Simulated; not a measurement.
# InHSeF2: results and run times by method

InHSeF2 has 5 atoms, and is taken here with a charge of +1 and with spin multiplicity 2. A run at the CCSD(T)/def2-TZVPP level (174 basis functions) finished in 17 s, on one NVIDIA H100 GPU and 2 threads of an AMD EPYC 7R13 (Zen 3).

Neighbour distances: In–Se 2.46 Å, In–F 1.93 Å, Se–H 1.47 Å. Single points, run with an electronic-structure code. Settings: unrestricted; core potential.

| Method | Basis | Energy (hartree) | Correlation energy (hartree) | Wall time | Hardware | Notes |
| --- | --- | --- | --- | --- | --- | --- |
| PBE-D4 | def2-TZVPP (174 functions) | −2791.25021 | – | 9.5 s | 2 threads, AMD EPYC 7R13 (Zen 3) |  |
| r²SCAN-D4 | def2-TZVPP (174 functions) | −2791.76873 | – | 17 s | 2 threads, AMD EPYC 7R13 (Zen 3) |  |
| B3LYP-D4 | def2-TZVPP (174 functions) | −2791.89127 | – | 7.0 s | 2 threads, AMD EPYC 7R13 (Zen 3) |  |
| PBE0-D4 | def2-TZVPP (174 functions) | −2791.31326 | – | 6.5 s | 2 threads, AMD EPYC 7R13 (Zen 3) |  |
| ωB97M-V | def2-TZVPP (174 functions) | −2791.55171 | – | 18 s | 2 threads, AMD EPYC 7R13 (Zen 3) |  |
| B2PLYP | def2-TZVPP (174 functions) | −2791.09154 | – | 18 s | 2 threads, AMD EPYC 7R13 (Zen 3) | 15 frozen orbitals |
| MP2 | def2-QZVPP (315 functions) | −2789.97118 | −1.55206 | 11 s | 1 × NVIDIA H100 + 2 threads, AMD EPYC 7R13 (Zen 3) | 15 frozen orbitals |
| CCSD(T) | def2-TZVPP (174 functions) | −2789.40672 | −1.04766 | 17 s | 1 × NVIDIA H100 + 2 threads, AMD EPYC 7R13 (Zen 3) | 15 frozen orbitals |

No ratio to PBE-D4/def2-TZVPP is drawn for the higher levels, because of different hardware or settings or searches for a lower state.

The CCSD(T)/def2-TZVPP run was launched with `dft run in.yaml --threads 2 --pin off --events-out ev --progress --plain --max-ram 32768MiB --backend cuda --devices 0, --max-vram 18GiB`.

Each time is the wall time of a single run on a host shared with other jobs, which makes it rough. Other jobs may have used the GPU too. The times of the program are those of a development build of December 2026. Unless noted, its times include a search for a lower state from other starts. Results belong to these settings; their convergence is not shown here.
